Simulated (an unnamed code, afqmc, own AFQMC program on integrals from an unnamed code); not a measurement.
# What PBE and CCSDT(Q) cost for GaBN

GaBN has 3 atoms, and is taken here as neutral and with spin multiplicity 2. A run at the CCSDT(Q)/cc-pVDZ level (55 basis functions) finished in 17 s in the unnamed code, on 1 thread of an AMD EPYC 9R45 (Zen 5).

Neighbour distances: Ga–N 1.88 Å, B–N 1.26 Å. The geometry need not be a minimum. Single points, computed with the unnamed code.

| Method | Basis | Energy (hartree) | Correlation energy (hartree) | Wall time | Hardware | Notes |
| --- | --- | --- | --- | --- | --- | --- |
| BLYP | cc-pVDZ (55 functions) | −2004.43854 | – | 0.72 s | 1 thread, AMD EPYC 9R45 (Zen 5) | unrestricted |
| PBE | cc-pVDZ (55 functions) | −2003.98404 | – | 0.54 s | 1 thread, AMD EPYC 9R45 (Zen 5) | unrestricted |
| r²SCAN | cc-pVDZ (55 functions) | −2004.31741 | – | 1.3 s | 1 thread, AMD EPYC 9R45 (Zen 5) | unrestricted |
| HF | cc-pVDZ (55 functions) | −2002.32889 | – | 0.60 s | 1 thread, AMD EPYC 9R45 (Zen 5) | unrestricted |
| B3LYP | cc-pVDZ (55 functions) | −2004.43203 | – | 0.75 s | 1 thread, AMD EPYC 9R45 (Zen 5) | unrestricted |
| PBE0 | cc-pVDZ (55 functions) | −2004.02215 | – | 0.78 s | 1 thread, AMD EPYC 9R45 (Zen 5) | unrestricted |
| ωB97M-V | cc-pVDZ (55 functions) | −2004.25141 | – | 2.8 s | 1 thread, AMD EPYC 9R45 (Zen 5) | unrestricted |
| B2PLYP | cc-pVDZ (55 functions) | −2003.88737 | – | 1.6 s | 1 thread, AMD EPYC 9R45 (Zen 5) | 16 frozen orbitals; unrestricted |
| MP2 | cc-pVDZ (55 functions) | −2002.58330 | −0.25441 | 3.9 s | 1 thread, Arm Neoverse V1 | 16 frozen orbitals; unrestricted |
| RPA@PBE | cc-pVDZ (55 functions) | −2002.71698 | −0.42849 | 0.84 s | 1 thread, AMD EPYC 9R45 (Zen 5) | 16 frozen orbitals; unrestricted |
| MRCISD+Q(3,3) | cc-pVDZ (55 functions) | −2002.60847 | – | 7.5 s | 1 thread, Arm Neoverse V1 | frozen core; restricted open-shell |
| CCSD(T) | cc-pVDZ (55 functions) | −2002.61434 | −0.28544 | 3.9 s | 1 thread, AMD EPYC 9R45 (Zen 5) | 16 frozen orbitals; unrestricted |
| CCSD(T) | def2-TZVPP (110 functions) | −2002.72533 | −0.33956 | 34 s | 1 thread, Arm Neoverse V1 | 16 frozen orbitals; unrestricted |
| CCSD(T) | def2-TZVPP (110 functions) | −2002.72560 | −0.34396 | 11 s | 1 × NVIDIA H100 + 2 threads, AMD EPYC 7R13 (Zen 3) | 16 frozen orbitals; restricted open-shell |
| CCSDT(Q) | cc-pVDZ (55 functions) | −2002.61680 | −0.28790 | 17 s | 1 thread, AMD EPYC 9R45 (Zen 5) | 16 frozen orbitals; unrestricted |

No ratio to PBE/cc-pVDZ is drawn for the higher levels, because of different hardware or settings or searches for a lower state. CCSDT(Q)/cc-pVDZ lies 2.46 millihartree below CCSD(T)/cc-pVDZ.

The geometry is the same as above. Single point, run with afqmc (an in-house AFQMC program). Settings: cc-pVDZ (55 functions); unrestricted; 11 correlated electrons; integrals made beforehand. AFQMC/HF (phaseless, with the HF trial state; statistical error 2.00 millihartree) result: energy −2002.61334 hartree.

The CCSDT(Q)/cc-pVDZ run was launched with `dft run in.yaml --threads 1 --pin off --events-out ev --progress --plain --max-ram 2393MiB`.

Each time is the wall time of a single run on a shared host, where other jobs can slow it. Other jobs may have used the GPU too. The unnamed code was a development build of December 2026, and later builds may differ in speed. Unless noted, its times include a search for a lower state from other starts. Results belong to these settings; their convergence is not shown here.
